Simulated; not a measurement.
# What PBE and HSE06 cost for MgIn2Te4

The system is a crystal of composition MgIn2Te4. A run at the HSE06 level (7 atoms, 4×4×4 k mesh) took 6.7 min, on 4 threads of an Arm Neoverse V1. Every run below took under ten minutes.

Cell: 7 atoms, space group I-42m, edges of 6.282, 6.282 and 7.778 Å, angles of 113.8°, 113.8° and 90°, 36.00 Å³ per atom. Single points with forces, stress and bands on a path, computed with an electronic-structure code. Settings: a 4×4×4 k mesh; no spin polarisation. Each run used 4 threads of an Arm Neoverse V1.

| Method | Basis | Gap (eV) | Pressure (GPa) | Largest force (eV/Å) | Wall time |
| --- | --- | --- | --- | --- | --- |
| PBE | PAW, 420 eV | 0.79 | 1.0 | 0.187 | 19 s |
| r²SCAN | PAW, 500 eV | 1.18 | 0.0 | 0.003 | 15 s |
| HSE06 | PAW, 420 eV | 1.51 | −0.2 | 0.060 | 6.7 min |
| PBE0 | PAW, 420 eV | 2.11 | −0.3 | 0.078 | 7.0 min |

No ratio to PBE is drawn for r²SCAN, HSE06 or PBE0, since the runs differ in settings. The gap is 0.72 eV wider with HSE06 than with PBE.

Starting cell: 7 atoms, space group I-42m, edges of 6.339, 6.339 and 7.820 Å, angles of 113.9°, 113.9° and 90°, 36.79 Å³ per atom. Relaxation of cell and atoms, computed with an electronic-structure code. Further output: fields on a grid. Settings: plane waves to 500 eV with PAW; a 4×4×4 k mesh; no spin polarisation. r²SCAN took 86 s on 4 threads of an Arm Neoverse V1. Result: relaxed volume 36.00 Å³/atom, gap 1.18 eV.

The HSE06 run was launched with `dft run input.yaml --threads 4 --pin off --max-ram 5529MiB --backend cpu --events-out ev --progress --plain --runs-dir out`.

Times are wall-clock times, each measured once on a shared host, where other jobs can slow it. The times of the program are those of a development build of December 2026. Gaps are read on the k mesh, which can miss the band edges. Results belong to these settings; their convergence is not shown here.
